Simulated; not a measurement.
# What PBE and CCSDT(Q) cost for GePHO

GePHO has 4 atoms, and is taken here with a charge of +1 and with spin multiplicity 2. A run at the CCSDT(Q)/cc-pVDZ level (64 basis functions) took 12 s, on one NVIDIA H100 GPU and 2 threads of an AMD EPYC 7R13 (Zen 3).

Neighbour distances: Ge–O 1.81 Å, P–O 1.63 Å, P–H 1.43 Å. Single points, run with an electronic-structure code. Settings: cc-pVDZ (64 functions); unrestricted.

| Method | Energy (hartree) | Correlation energy (hartree) | Wall time | Hardware | Notes |
| --- | --- | --- | --- | --- | --- |
| PBE | −2493.30463 | – | 4.0 s | 1 thread, AMD EPYC 7R13 (Zen 3) |  |
| r²SCAN | −2493.76857 | – | 9.0 s | 1 thread, AMD EPYC 7R13 (Zen 3) |  |
| HF | −2491.24787 | – | 4.9 s | 1 thread, AMD EPYC 7R13 (Zen 3) |  |
| B3LYP | −2493.91298 | – | 4.6 s | 1 thread, AMD EPYC 7R13 (Zen 3) |  |
| PBE0 | −2493.37163 | – | 3.0 s | 1 thread, AMD EPYC 7R13 (Zen 3) |  |
| ωB97M-V | −2493.69299 | – | 12 s | 1 thread, AMD EPYC 7R13 (Zen 3) |  |
| B2PLYP | −2493.24191 | – | 4.5 s | 1 thread, AMD EPYC 7R13 (Zen 3) | 20 frozen orbitals |
| RPA@PBE | −2491.78149 | −0.58667 | 6.5 s | 1 thread, AMD EPYC 7R13 (Zen 3) | 20 frozen orbitals |
| CCSD(T) | −2491.63092 | −0.38305 | 25 s | 1 thread, AMD EPYC 7R13 (Zen 3) | 20 frozen orbitals |
| CCSDT(Q) | −2491.63436 | −0.38648 | 12 s | 1 × NVIDIA H100 + 2 threads, AMD EPYC 7R13 (Zen 3) | 20 frozen orbitals |

No ratio to PBE is drawn for the higher levels, because of different hardware or searches for a lower state. CCSDT(Q) lies 3.44 millihartree below CCSD(T). The T1 diagnostic reaches 0.053, so coupled cluster is less dependable here than usual.

The CCSDT(Q) run was launched with `dft run in.yaml --threads 2 --pin off --events-out ev --progress --plain --max-ram 24576MiB --backend cuda --devices 0, --max-vram 18GiB`.

Times are wall-clock times, each measured once on a host shared with other jobs, which makes it rough. Other jobs may have used the GPU too. The program was a development build of December 2026, and later builds may differ in speed. Unless noted, its times include a search for a lower state from other starts. The results hold for the settings shown, and need not be converged.
